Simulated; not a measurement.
# What PBE and CCSD(T) cost for NaPH2

NaPH2 has 4 atoms, and is taken here as neutral and with spin multiplicity 3, which need not be its ground state. A run at the CCSD(T)/def2-QZVPP level (188 basis functions) took 24 s, on 4 threads of an Arm Neoverse V1. Every run below took under a minute.

Neighbour distances: P–H 1.42 to 1.43 Å. No bond of normal length joins PH2 and Na, which come within 3.69 Å. The geometry need not be a minimum. Single points, run with an electronic-structure code.

| Method | Basis | Energy (hartree) | Correlation energy (hartree) | Dipole (D) | Wall time | Hardware | Notes |
| --- | --- | --- | --- | --- | --- | --- | --- |
| PBE | 6-31G (30 functions) | −504.44097 | – | – | 0.42 s | 1 thread, AMD EPYC 9B45 (Zen 5) | unrestricted |
| r²SCAN | 6-31G (30 functions) | −504.66161 | – | 2.25 | 0.96 s | 1 thread, AMD EPYC 9B45 (Zen 5) | unrestricted; also forces |
| HF | 6-31G (30 functions) | −503.65151 | – | – | 0.86 s | 1 thread, AMD EPYC 9B45 (Zen 5) | unrestricted |
| B3LYP | 6-31G (30 functions) | −504.75736 | – | – | 0.63 s | 1 thread, AMD EPYC 9B45 (Zen 5) | unrestricted |
| CAM-B3LYP | 6-31G (30 functions) | −504.71284 | – | – | 0.72 s | 1 thread, AMD EPYC 9B45 (Zen 5) | unrestricted |
| ωB97X-V | 6-31G (30 functions) | −504.62106 | – | – | 3.0 s | 1 thread, AMD EPYC 9B45 (Zen 5) | unrestricted |
| B2PLYP | 6-31G (30 functions) | −504.43977 | – | – | 0.63 s | 1 thread, AMD EPYC 9B45 (Zen 5) | 10 frozen orbitals; unrestricted |
| MP2 | 6-31G (30 functions) | −503.69973 | −0.04823 | – | 0.15 s | 1 thread, AMD EPYC 7B13 (Zen 3) | 10 frozen orbitals; unrestricted; density fitting |
| RPA@PBE | 6-31G (30 functions) | −503.76673 | −0.12485 | – | 0.48 s | 1 thread, AMD EPYC 9B45 (Zen 5) | 10 frozen orbitals; unrestricted |
| MRCISD+Q(4,4) | 6-31G (30 functions) | −503.71845 | – | – | 0.36 s | 1 thread, AMD EPYC 9B45 (Zen 5) | frozen core; restricted open-shell |
| CCSD | 6-31G (30 functions) | −503.71896 | −0.06745 | – | 0.42 s | 1 thread, AMD EPYC 9B45 (Zen 5) | 6 frozen orbitals; unrestricted |
| CCSD(T) | 6-31G (30 functions) | −503.71801 | −0.06650 | – | 0.48 s | 1 thread, AMD EPYC 9B45 (Zen 5) | 10 frozen orbitals; unrestricted; also forces |
| CCSD(T) | def2-TZVPP (102 functions) | −503.90458 | −0.17236 | – | 3.0 s | 1 × NVIDIA H100 + 2 threads, AMD EPYC 7R13 (Zen 3) | 10 frozen orbitals; unrestricted |
| CCSD(T) | def2-QZVPP (188 functions) | −503.93108 | −0.18192 | – | 24 s | 4 threads, Arm Neoverse V1 | 10 frozen orbitals; unrestricted |
| CCSDT | STO-3G (20 functions) | −497.74093 | −0.04561 | – | 0.33 s | 1 thread, AMD EPYC 9B45 (Zen 5) | 10 frozen orbitals; restricted open-shell; density fitting |
| CCSDT(Q) | 6-31G (30 functions) | −503.71826 | −0.06674 | – | 1.5 s | 1 thread, AMD EPYC 9B45 (Zen 5) | 10 frozen orbitals; unrestricted |
| CCSDTQ | 6-31G (30 functions) | −503.71823 | −0.06847 | – | 28 s | 1 thread, AMD EPYC 7B13 (Zen 3) | 10 frozen orbitals; restricted open-shell |
| full CI | 6-31G (30 functions) | −503.71823 | – | – | 29 s | 1 thread, AMD EPYC 9B45 (Zen 5) | 10 frozen orbitals; restricted open-shell |

No ratio to PBE/6-31G is drawn for the higher levels, because of different hardware or settings or searches for a lower state. CCSDT(Q)/6-31G lies 0.25 millihartree below CCSD(T)/6-31G.

The CCSD(T)/def2-QZVPP run was launched with `dft run in.yaml --threads 4 --pin off --events-out ev --progress --plain --max-ram 9574MiB`.

Each time is the wall time of a single run on a host shared with other jobs, which makes it rough. Other jobs may have used the GPU too. The times of the program are those of a development build of December 2026. Unless noted, its times include a search for a lower state from other starts. The results hold for the settings shown, and need not be converged.
